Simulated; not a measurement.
# The cost of calculations on Sn23CO48

The system is a supercell of composition Sn23CO48 with a charge of −1 per cell. A run at the HSE06 level (72 atoms, 1×1×1 k mesh) finished in 2.9 min, on 8 threads of an Intel Xeon Platinum 8488C (Sapphire Rapids), building on an earlier run. Every run below took under five minutes.

Cell: 72 atoms, edges of 9.655, 9.655 and 9.714 Å, angles of 90°, 12.58 Å³ per atom. Single points with forces, run with an electronic-structure code. Settings: a 1×1×1 k mesh; spin-polarised; total moment held. Hardware for each run: 8 threads of an Intel Xeon Platinum 8488C (Sapphire Rapids).

| Method | Basis | Gap (eV) | Largest force (eV/Å) | Net moment (μB) | Wall time | Notes |
| --- | --- | --- | --- | --- | --- | --- |
| PBE | PAW (an earlier set), 420 eV | 0.05 | 0.016 | 1.00 | 4.4 s | started from an earlier run |
| r²SCAN | PAW (an earlier set), 500 eV | 0.07 | 0.506 | 1.00 | 18 s |  |
| HSE06 | PAW (an earlier set), 420 eV | 0.30 | 0.854 | 1.00 | 2.9 min | started from an earlier run; also populations, field gradients and analysis of states |

No ratio to PBE is drawn for r²SCAN or HSE06, since the runs differ in settings. The gap is 0.25 eV wider with HSE06 than with PBE. At one k point in this cell, the results of HSE06 may be off.

The HSE06 run was launched with `dft run input.yaml --threads 8 --pin off --max-ram 19783MiB --backend cpu --events-out ev --progress --plain --runs-dir out`.

Times are wall-clock times, each measured once on a shared host, where other jobs can slow it. The times of the program are those of a development build of December 2026. With spin, its times can include a search for a lower state. Gaps lie between the cell's highest filled and lowest empty level on the k mesh. Results belong to these settings; their convergence is not shown here.
